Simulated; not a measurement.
What PBE and r²SCAN cost for Ge3S

The system is a crystal of composition Ge3S. A relaxation of cell and atoms at the r²SCAN level (4 atoms, 12×12×12 k mesh) needed 48 s, on 1 thread of an Intel Xeon 6975P-C (Granite Rapids).

Starting cell: 4 atoms, space group Pm-3m, edges of 4.171 Å, angles of 90°, 18.15 Å³ per atom. Relaxations of cell and atoms, computed with an electronic-structure code. Settings: a 12×12×12 k mesh; no spin polarisation.

Method  Basis        Relaxed volume (Å³/atom)  Gap (eV)  Wall time  Hardware                                       Notes
PBE     PAW, 420 eV  19.33                     none      49 s       1 thread, Arm Neoverse V1
r²SCAN  PAW, 500 eV  19.02                     none      48 s       1 thread, Intel Xeon 6975P-C (Granite Rapids)  also fields on a grid

No cost ratio is given, since the runs differ in hardware and settings.

The r²SCAN run was launched with:
    dft run input.yaml --threads 1 --pin off --max-ram 2560MiB --backend cpu --events-out ev --progress --plain --runs-dir out

Times are wall-clock times, each measured once on a shared host, where other jobs can slow it. The times of the program are those of a development build of December 2026. The results hold for the settings shown, and need not be converged.
